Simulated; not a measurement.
# What HF and r²SCAN cost for C6H7FN2

C6H7FN2 (SMILES FC=CCc1cnc[nH]1) has 16 atoms, and is taken here as neutral and with spin multiplicity 1. A run at the r²SCAN-D4/def2-SVP level (161 basis functions) needed 1.5 s, on 4 threads of an AMD EPYC 9R14 (Zen 4). Every run below took under ten seconds.

Neighbour distances include: C–F 1.34 Å, C–N 1.30 to 1.37 Å, C–C 1.32 to 1.50 Å, N–H 1.01 Å. Single points, run with an electronic-structure code. Hardware for each run: 4 threads of an AMD EPYC 9R14 (Zen 4).

| Method | Basis | Energy (hartree) | Wall time | Notes |
| --- | --- | --- | --- | --- |
| r²SCAN-D4 | def2-SVP (161 functions) | −441.59829 | 1.5 s | no search from other starts |
| HF | STO-3G (52 functions) | −433.96022 | 0.22 s |  |

No ratio is drawn from the two times, since the runs differ in settings.

The r²SCAN-D4/def2-SVP run was launched with `dft run input.yaml --threads 4 --pin off --max-ram 7830MiB --events-out events.jsonl --progress --plain --runs-dir runs`.

Each time is the wall time of a single run on a shared host, where other jobs can slow it. The program was a development build of December 2026, and later builds may differ in speed. Unless noted, its times include a search for a lower state from other starts. Results belong to these settings; their convergence is not shown here.
